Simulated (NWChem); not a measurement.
# C2H5OSi at 3 levels of theory: results, times and hardware

C2H5OSi (SMILES O=[C]C[SiH3]) has 9 atoms, and is taken here as neutral and with spin multiplicity 2. A run at the B3LYP/6-31G* level (74 basis functions) finished in 53 s in NWChem, on 1 thread of an AMD EPYC 9R14 (Zen 4). Every run below took under a minute.

Neighbour distances include: Si–C 1.93 Å, C–O 1.20 Å, C–C 1.46 Å, Si–H 1.46 Å. Single points, run with NWChem 7.3.0. Settings: unrestricted. Hardware for each run: 1 thread of an AMD EPYC 9R14 (Zen 4).

| Method | Basis | Energy (hartree) | Dipole (D) | Wall time | Notes |
| --- | --- | --- | --- | --- | --- |
| HF | 6-31G (50 functions) | −442.25106 | 3.59 | 12 s | also forces |
| B3LYP | 6-31G* (74 functions) | −443.87254 | 2.70 | 53 s | Cartesian functions; also forces |
| B2PLYP | STO-3G (29 functions) | −438.14514 | – | 16 s | 8 frozen orbitals |

No ratio to HF/6-31G is drawn for B3LYP/6-31G* or B2PLYP/STO-3G, since the runs differ in settings.

The B3LYP/6-31G* run was launched with `nwchem c2h5osi.nw > c2h5osi.out`.

Times are wall-clock times, each measured once on a shared host, where other jobs can slow it. Results belong to these settings; their convergence is not shown here.
